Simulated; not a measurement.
# How long does CCSD(T) take for C6H5BO?

C6H5BO (SMILES Bc1cc(C#C)co1) has 13 atoms, and is taken here as neutral and with spin multiplicity 1. A run at the CCSD(T)/def2-SVP level (137 basis functions) took 65 s, on 2 threads of an Intel Xeon at 2.5 GHz (Skylake/Cascade Lake).

Neighbour distances include: C–O 1.33 to 1.39 Å, C–C 1.21 to 1.43 Å, B–C 1.52 Å, C–H 1.07 to 1.09 Å. Single points, computed with an electronic-structure code. Each one ran with 2 threads of an Intel Xeon at 2.5 GHz (Skylake/Cascade Lake).
- MP2 (def2-TZVPP, 318 functions; 8 frozen orbitals): 36 s; energy −330.93663 hartree, correlation energy −1.25018 hartree
- CCSD(T) (def2-SVP, 137 functions; 8 frozen orbitals): 65 s; energy −330.42892 hartree, correlation energy −1.11321 hartree

No ratio is drawn from the two times, since the runs differ in settings.

Another geometry was used too. Neighbour distances include: C–O 1.33 to 1.37 Å, C–C 1.20 to 1.41 Å, B–C 1.52 Å, C–H 1.05 to 1.07 Å. Single point, computed with an electronic-structure code. Settings: def2-SVP (137 functions); no search from other starts. r²SCAN-D4 took 8.2 s on 2 threads of an Intel Xeon at 2.5 GHz (Skylake/Cascade Lake). Result: energy −331.17573 hartree, HOMO–LUMO gap 3.57 eV.

The CCSD(T)/def2-SVP run was launched with `dft run input.yaml --threads 2 --pin off --max-ram 5220MiB --events-out events.jsonl --progress --plain --runs-dir runs`.

Times are wall-clock times, each measured once on a shared host, where other jobs can slow it. The program was a development build of December 2026, and later builds may differ in speed. Unless noted, its times include a search for a lower state from other starts. Results belong to these settings; their convergence is not shown here.
